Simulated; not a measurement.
What PBE and HSE06 cost for NaTlSe2

The system is a crystal of composition NaTlSe2. A run at the HSE06 level (4 atoms, 4×4×4 k mesh) needed 85 s, on 4 threads of an Arm Neoverse N1.

Cell: 4 atoms, space group R3m, edges of 8.074 Å, angles of 31.8°, 32.48 Å³ per atom. Single points with forces and stress, computed with an electronic-structure code. Settings: no spin polarisation.

Method  Basis        k mesh  Gap (eV)  Pressure (GPa)  Largest force (eV/Å)  Wall time  Hardware
PBE     PAW, 420 eV  6×6×6   none      1.2             0.218                 5.2 s      4 threads, Arm Neoverse N1
r²SCAN  PAW, 500 eV  6×6×6   none      0.0             0.001                 6.1 s      2 threads, Intel Xeon 6975P-C (Granite Rapids)
HSE06   PAW, 420 eV  4×4×4   0.05      −0.1            0.135                 85 s       4 threads, Arm Neoverse N1

No ratio to PBE is drawn for r²SCAN or HSE06, since the runs differ in hardware or settings.

The starting cell is the same as above. Relaxation of cell and atoms, computed with an electronic-structure code. Settings: plane waves to 420 eV with PAW; a 4×4×4 k mesh; no spin polarisation. HSE06 took 6.9 min on 2 threads of an Arm Neoverse V1. Result: relaxed volume 32.60 Å³/atom, gap 0.06 eV.

Starting cell: 4 atoms, space group R3m, edges of 8.138 Å, angles of 32.2°, 33.92 Å³ per atom. Relaxations of cell and atoms, computed with an electronic-structure code. Settings: a 6×6×6 k mesh; no spin polarisation. Each run used 2 threads of an Arm Neoverse V1.

Method  Basis        Relaxed volume (Å³/atom)  Gap (eV)  Wall time  Notes
LDA     PAW, 420 eV  30.62                     none      41 s
r²SCAN  PAW, 500 eV  32.48                     none      89 s       also fields on a grid

No ratio is drawn from the two times, since the runs differ in settings.

The HSE06 (single point) run was launched with:
    dft run input.yaml --threads 4 --pin off --max-ram 3686MiB --backend cpu --events-out ev --progress --plain --runs-dir out

Each time is the wall time of a single run on a host shared with other jobs, which makes it rough. The program was a development build of December 2026, and later builds may differ in speed. Gaps are read on the k mesh, which can miss the band edges. The results hold for the settings shown, and need not be converged.
